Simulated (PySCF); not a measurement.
# C6H14OS at 2 levels of theory: results, times and hardware

C6H14OS (SMILES COCSCC(C)C) has 22 atoms, and is taken here as neutral and with spin multiplicity 1. A run at the PBE0/def2-SVPD level (282 basis functions) took 24 s in PySCF, on 1 thread of an Intel Xeon 6975P-C (Granite Rapids).

Neighbour distances: C–S 1.82 Å, C–O 1.38 to 1.40 Å, C–C 1.52 to 1.53 Å, C–H 1.10 to 1.11 Å. NMR calculation, computed with PySCF 2.14.0 (with in-house routines). Settings: pcSseg-1 (213 functions); density fitting; continuum solvent, chloroform. WP04 took 31 s on 1 thread of an Intel Xeon 6975P-C (Granite Rapids). Result: mean C shielding 129.0 ppm, mean H shielding 29.40 ppm, HOMO–LUMO gap 6.74 eV.

The geometry is the same as above. Single point, computed with PySCF 2.14.0 (with in-house routines). Settings: def2-SVPD (282 functions); density fitting; continuum solvent, chloroform. PBE0 took 24 s on 1 thread of an Intel Xeon 6975P-C (Granite Rapids). Result: energy −709.63887 hartree, HOMO–LUMO gap 7.18 eV, dipole 0.86 D.

Each time is the wall time of a single run on a shared host, where other jobs can slow it. The results hold for the settings shown, and need not be converged.
